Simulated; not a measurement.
# What PBE and r²SCAN cost for Ti12C8O2F4

The system is a sheet of composition Ti12C8O2F4. A run at the r²SCAN level (26 atoms, 7×7×1 k mesh) finished in 31 s, on 8 threads of an Intel Xeon 6975P-C (Granite Rapids).

Cell: 26 atoms, edges of 6.117, 6.117 and 38.000 Å, angles of 90°, 90° and 120.1°. Single points, run with an electronic-structure code. Settings: a 7×7×1 k mesh; no spin polarisation. Each one ran with 8 threads of an Intel Xeon 6975P-C (Granite Rapids).

| Method | Basis | Gap (eV) | Wall time |
| --- | --- | --- | --- |
| PBE | PAW, 420 eV | none | 16 s |
| r²SCAN | PAW, 500 eV | none | 31 s |

No cost ratio is given, since the runs differ in settings.

The r²SCAN run was launched with `dft run input.yaml --threads 8 --pin off --max-ram 24576MiB --backend cpu --events-out ev --progress --plain --runs-dir out`.

Times are wall-clock times, each measured once on a host shared with other jobs, which makes it rough. The times of the program are those of a development build of December 2026. The results hold for the settings shown, and need not be converged.
